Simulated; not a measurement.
# Pt3In2: results and run times by method

The system is a crystal of composition Pt3In2. A relaxation of cell and atoms at the r²SCAN level (20 atoms, 9×9×4 k mesh) finished in 10 min, on 8 threads of an Arm Neoverse N1.

Starting cell: 20 atoms, space group P6_3/mmc, edges of 5.661, 5.661 and 13.968 Å, angles of 90°, 90° and 120°, 19.38 Å³ per atom. Relaxations of cell and atoms, computed with an electronic-structure code. Settings: a 9×9×4 k mesh; no spin polarisation. Each one ran with 8 threads of an Arm Neoverse N1.
- PBE-D3(BJ) (plane waves to 420 eV with PAW): 5.8 min; relaxed volume 18.68 Å³/atom, no gap
- PBEsol (plane waves to 420 eV with PAW): 4.9 min; relaxed volume 18.52 Å³/atom, no gap
- r²SCAN (plane waves to 500 eV with PAW): 10 min; relaxed volume 18.86 Å³/atom, no gap

No ratio to PBE-D3(BJ) is drawn for r²SCAN, since the runs differ in settings.

The r²SCAN run was launched with `dft run input.yaml --threads 8 --pin off --max-ram 22528MiB --backend cpu --events-out ev --progress --plain --runs-dir out`.

Each time is the wall time of a single run on a shared host, where other jobs can slow it. The times of the program are those of a development build of December 2026. Results belong to these settings; their convergence is not shown here.
